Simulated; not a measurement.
# The cost of calculations on CHNaOSn

CHNaOSn (SMILES O=[C]=[SnH][Na]) has 5 atoms, and is taken here as neutral and with spin multiplicity 1. A run at the CCSD(T)/def2-TZVPP level (158 basis functions) finished in 3.5 min, on 1 thread of an Intel Xeon at 2.5 GHz (Skylake/Cascade Lake).

Neighbour distances: Na–Sn 2.99 Å, Sn–C 2.24 Å, C–O 1.17 Å, Sn–H 1.83 Å. Single points, run with an electronic-structure code. Settings: core potential. Each one ran with 1 thread of an Intel Xeon at 2.5 GHz (Skylake/Cascade Lake).

| Method | Basis | Energy (hartree) | Correlation energy (hartree) | HOMO–LUMO gap (eV) | Dipole (D) | Wall time | Notes |
| --- | --- | --- | --- | --- | --- | --- | --- |
| PBE0 | def2-TZVPD (177 functions) | −490.33922 | – | 2.93 | 6.04 | 24 s | also forces |
| CCSD(T) | def2-TZVPP (158 functions) | −489.45485 | −0.91077 | – | – | 3.5 min | 7 frozen orbitals |

No ratio is drawn from the two times, since the runs differ in settings.

The CCSD(T)/def2-TZVPP run was launched with `dft run input.yaml --threads 1 --pin off --max-ram 2610MiB --events-out events.jsonl --progress --plain --runs-dir runs`.

Times are wall-clock times, each measured once on a host shared with other jobs, which makes it rough. The program was a development build of December 2026, and later builds may differ in speed. Unless noted, its times include a search for a lower state from other starts. The results hold for the settings shown, and need not be converged.
